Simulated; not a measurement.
# The cost of calculations on C2H6Br2Si

C2H6Br2Si (SMILES C[SiH](Br)CBr) has 11 atoms, and is taken here as neutral and with spin multiplicity 1. A run at the CCSD(T)/def2-SVP level (140 basis functions) needed 86 s, on 2 threads of an Intel Xeon at 2.5 GHz (Skylake/Cascade Lake). Every run below took under five minutes.

Neighbour distances include: Si–Br 2.26 Å, C–Br 1.97 Å, Si–C 1.87 to 1.89 Å, Si–H 1.48 Å. Single points, computed with an electronic-structure code. Hardware for each run: 2 threads of an Intel Xeon at 2.5 GHz (Skylake/Cascade Lake).

| Method | Basis | Energy (hartree) | Correlation energy (hartree) | Wall time | Notes |
| --- | --- | --- | --- | --- | --- |
| MP2 | def2-TZVPP (284 functions) | −5514.13489 | −1.02480 | 37 s | 25 frozen orbitals |
| CCSD(T) | def2-SVP (140 functions) | −5513.19527 | −0.91044 | 86 s | 25 frozen orbitals |

No cost ratio is given, since the runs differ in settings.

Another geometry was used too. Neighbour distances include: Si–Br 2.23 Å, C–Br 1.96 Å, Si–C 1.89 to 1.91 Å, Si–H 1.46 Å. Single point, computed with an electronic-structure code. Settings: def2-SVP (140 functions); no search from other starts. r²SCAN-D4 took 8.8 s on 2 threads of an Intel Xeon at 2.5 GHz (Skylake/Cascade Lake). Result: energy −5516.82859 hartree, HOMO–LUMO gap 5.61 eV.

The CCSD(T)/def2-SVP run was launched with `dft run input.yaml --threads 2 --pin off --max-ram 5220MiB --events-out events.jsonl --progress --plain --runs-dir runs`.

Each time is the wall time of a single run on a host shared with other jobs, which makes it rough. The program was a development build of December 2026, and later builds may differ in speed. Unless noted, its times include a search for a lower state from other starts. Results belong to these settings; their convergence is not shown here.
